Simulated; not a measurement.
How long does CCSD(T) take for CH3Cl3SZr?

CH3Cl3SZr has 9 atoms, and is taken here as neutral and with spin multiplicity 3, which need not be its ground state. A run at the CCSD(T)/def2-SVP level (132 basis functions) finished in 3.7 min, on 2 threads of an Arm Neoverse V2. Every run below took under five minutes.

Neighbour distances: Zr–Cl 2.35 to 2.40 Å, Zr–S 2.68 Å, C–S 1.80 Å, C–H 1.10 Å. Single points, run with an electronic-structure code. Settings: unrestricted; core potential. Hardware for each run: 2 threads of an Arm Neoverse V2.

Method   Basis                       Energy (hartree)  Correlation energy (hartree)  Wall time  Notes
MP2      def2-TZVPP (297 functions)  −1863.69514       −1.21602                      1.8 min    21 frozen orbitals
CCSD(T)  def2-SVP (132 functions)    −1862.77746       −0.95977                      3.7 min    21 frozen orbitals

No ratio is drawn from the two times, since the runs differ in settings.

Another geometry was used too. Neighbour distances: Zr–Cl 2.30 to 2.34 Å, Zr–S 2.61 Å, C–S 1.81 Å, C–H 1.09 to 1.10 Å. Single point, computed with an electronic-structure code. Settings: def2-SVP (132 functions); unrestricted; no search from other starts; core potential. r²SCAN-D4 took 22 s on 2 threads of an Arm Neoverse V2. Result: energy −1865.22975 hartree.

The CCSD(T)/def2-SVP run was launched with:
    dft run input.yaml --threads 2 --pin off --max-ram 6090MiB --events-out events.jsonl --progress --plain --runs-dir runs

Each time is the wall time of a single run on a host shared with other jobs, which makes it rough. The times of the program are those of a development build of December 2026. Unless noted, its times include a search for a lower state from other starts. The results hold for the settings shown, and need not be converged.
